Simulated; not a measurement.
# SiH2Se2Cl2 at 11 levels of theory: results, times and hardware

SiH2Se2Cl2 (SMILES Cl[Si](Cl)([SeH])[SeH]) has 7 atoms, and is taken here as neutral and with spin multiplicity 1. A run at the CCSD(T)/def2-TZVPP level (250 basis functions) took 5.8 min, on 4 threads of an Arm Neoverse V2. Every run below took under ten minutes.

Neighbour distances: Si–Se 2.26 Å, Si–Cl 2.04 Å, Se–H 1.47 Å. Single points, computed with an electronic-structure code. Hardware for each run: 4 threads of an Arm Neoverse V2.

| Method | Basis | Energy (hartree) | Correlation energy (hartree) | HOMO–LUMO gap (eV) | Dipole (D) | Wall time | Notes |
| --- | --- | --- | --- | --- | --- | --- | --- |
| LDA | def2-TZVPP (250 functions) | −6003.44353 | – | 4.25 | – | 1.8 s |  |
| BLYP-D4 | def2-TZVPP (250 functions) | −6014.49096 | – | 4.25 | – | 3.1 s |  |
| B97M-V | def2-TZVPP (250 functions) | −6013.22543 | – | 4.97 | – | 16 s |  |
| r²SCAN-D4 | def2-TZVPP (250 functions) | −6014.31059 | – | 4.85 | 1.47 | 8.5 s | also forces |
| HSE06-D4 | def2-TZVPP (250 functions) | −6013.41788 | – | 5.56 | – | 8.0 s |  |
| PBE0-D4 | def2-TZVPP (250 functions) | −6013.43385 | – | 6.33 | – | 6.5 s |  |
| ωB97X-V | def2-TZVPP (250 functions) | −6013.78725 | – | 10.71 | – | 15 s |  |
| PBE-QIDH | def2-TZVPP (250 functions) | −6012.54037 | – | – | – | 10 s | 33 frozen orbitals |
| MP2 | def2-QZVPP (448 functions) | −6010.81782 | −1.69936 | – | – | 29 s | 33 frozen orbitals |
| RPA@PBE | def2-TZVPP (250 functions) | −6010.54769 | −1.63476 | – | – | 7.0 s | 33 frozen orbitals |
| CCSD(T) | def2-TZVPP (250 functions) | −6010.12011 | −1.13043 | – | – | 5.8 min | 33 frozen orbitals |

At the same numerical settings on the same kind of machine, PBE-QIDH/def2-TZVPP took about 5.7 times as long as LDA/def2-TZVPP, RPA@PBE/def2-TZVPP about 4.0 times and CCSD(T)/def2-TZVPP about 200 times. No ratio to LDA/def2-TZVPP is drawn for r²SCAN-D4/def2-TZVPP or MP2/def2-QZVPP, since the runs differ in settings.

The CCSD(T)/def2-TZVPP run was launched with `dft run in.yaml --threads 4 --pin off --events-out ev --progress --plain --max-ram 11315MiB`.

Times are wall-clock times, each measured once on a shared host, where other jobs can slow it. The times of the program are those of a development build of December 2026. Unless noted, its times include a search for a lower state from other starts. Results belong to these settings; their convergence is not shown here.
